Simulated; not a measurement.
# Timings for BH2ClF2: PBE, CCSD(T) and more

BH2ClF2 has 6 atoms, and is taken here as neutral and with spin multiplicity 1. A run at the CCSD(T)/def2-TZVPP level (163 basis functions) finished in 36 s, on 2 threads of an AMD EPYC 7R43 (Zen 3).

Neighbour distances: B–Cl 1.74 Å, B–F 1.31 Å, H–H 0.75 Å. No bond of normal length joins BClF2 and H2, which come within 2.97 Å. The geometry need not be a minimum. Single points, run with an electronic-structure code. Each one ran with 2 threads of an AMD EPYC 7R43 (Zen 3).

| Method | Basis | Energy (hartree) | Correlation energy (hartree) | HOMO–LUMO gap (eV) | Wall time | Notes |
| --- | --- | --- | --- | --- | --- | --- |
| LDA | def2-TZVPP (163 functions) | −683.12974 | – | – | 0.95 s |  |
| PBE-D4 | def2-TZVPP (163 functions) | −685.76679 | – | – | 1.6 s |  |
| B97M-V | def2-TZVPP (163 functions) | −686.00871 | – | – | 6.5 s |  |
| r²SCAN-D4 | def2-TZVPP (163 functions) | −686.06022 | – | – | 2.9 s |  |
| HF | STO-3G (26 functions) | −676.30819 | – | – | 0.15 s |  |
| B3LYP-D4 | def2-TZVPP (163 functions) | −686.21624 | – | – | 2.3 s |  |
| PBE0-D4 | def2-TZVPP (163 functions) | −685.80960 | – | 9.76 | 2.3 s |  |
| ωB97M-V | def2-TZVPP (163 functions) | −686.10193 | – | – | 6.0 s |  |
| PBE-QIDH | def2-TZVPP (163 functions) | −685.70151 | – | – | 3.6 s | 8 frozen orbitals |
| MP2 | def2-QZVPP (301 functions) | −685.38548 | −0.88323 | – | 10 s | 8 frozen orbitals |
| RPA@PBE | def2-TZVPP (163 functions) | −685.69185 | −1.26103 | – | 3.3 s | 8 frozen orbitals |
| CCSD(T) | def2-TZVPP (163 functions) | −685.33771 | −0.85875 | – | 36 s | 8 frozen orbitals |

At the same numerical settings on the same kind of machine, PBE-QIDH/def2-TZVPP took about 2.3 times as long as PBE-D4/def2-TZVPP, RPA@PBE/def2-TZVPP about 2.1 times and CCSD(T)/def2-TZVPP about 23 times. No ratio to PBE-D4/def2-TZVPP is drawn for MP2/def2-QZVPP, since the runs differ in settings.

The CCSD(T)/def2-TZVPP run was launched with `dft run in.yaml --threads 2 --pin off --events-out ev --progress --plain --max-ram 4352MiB`.

Times are wall-clock times, each measured once on a host shared with other jobs, which makes it rough. The program was a development build of December 2026, and later builds may differ in speed. Unless noted, its times include a search for a lower state from other starts. Results belong to these settings; their convergence is not shown here.
